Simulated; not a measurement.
# The cost of calculations on Mg2N2

Mg2N2 has 4 atoms, and is taken here as neutral and with spin multiplicity 5, which need not be its ground state. A run at the RPA@PBE/def2-TZVP level (126 basis functions) took 2.4 s, on 4 threads of an Arm Neoverse V2, building on an earlier run. Every run below took under ten seconds.

Neighbour distances: Mg–Mg 2.95 Å, Mg–N 2.04 Å. Single points, run with an electronic-structure code. Settings: unrestricted; no search from other starts. Each run used 4 threads of an Arm Neoverse V2.

| Method | Basis | Energy (hartree) | Correlation energy (hartree) | Wall time | Notes |
| --- | --- | --- | --- | --- | --- |
| PBE-D4 | def2-TZVP (126 functions) | −509.15272 | – | 1.6 s | started from an earlier run |
| B97M-V | def2-TZVP (126 functions) | −509.41320 | – | 5.5 s | started from an earlier run |
| r²SCAN-D4 | def2-TZVP (126 functions) | −509.41563 | – | 3.9 s | started from an earlier run |
| HF | 6-31G (44 functions) | −507.94404 | – | 0.55 s |  |
| B3LYP-D4 | def2-TZVP (126 functions) | −509.56222 | – | 2.0 s | started from an earlier run |
| CAM-B3LYP-D4 | def2-TZVP (126 functions) | −509.46074 | – | 4.6 s | started from an earlier run |
| r²SCANh-D4 | def2-TZVP (126 functions) | −509.40031 | – | 4.1 s | started from an earlier run |
| B2PLYP | def2-TZVP (126 functions) | −509.29958 | – | 2.7 s | 4 frozen orbitals; started from an earlier run |
| MP2 | def2-TZVP (126 functions) | −508.66442 | −0.62592 | 1.6 s | 4 frozen orbitals; started from an earlier run |
| RPA@PBE | def2-TZVP (126 functions) | −509.12385 | −1.16254 | 2.4 s | 4 frozen orbitals; started from an earlier run |

No ratio to PBE-D4/def2-TZVP is drawn for the higher levels, because of a start from an earlier run. ⟨S²⟩ of the unrestricted determinant reaches 6.93, against 6.00 for a pure spin state.

The RPA@PBE/def2-TZVP run was launched with `dft run in.yaml --threads 4 --pin off --events-out ev --progress --plain --max-ram 3916MiB`.

Each time is the wall time of a single run on a shared host, where other jobs can slow it. The program was a development build of December 2026, and later builds may differ in speed. Results belong to these settings; their convergence is not shown here.
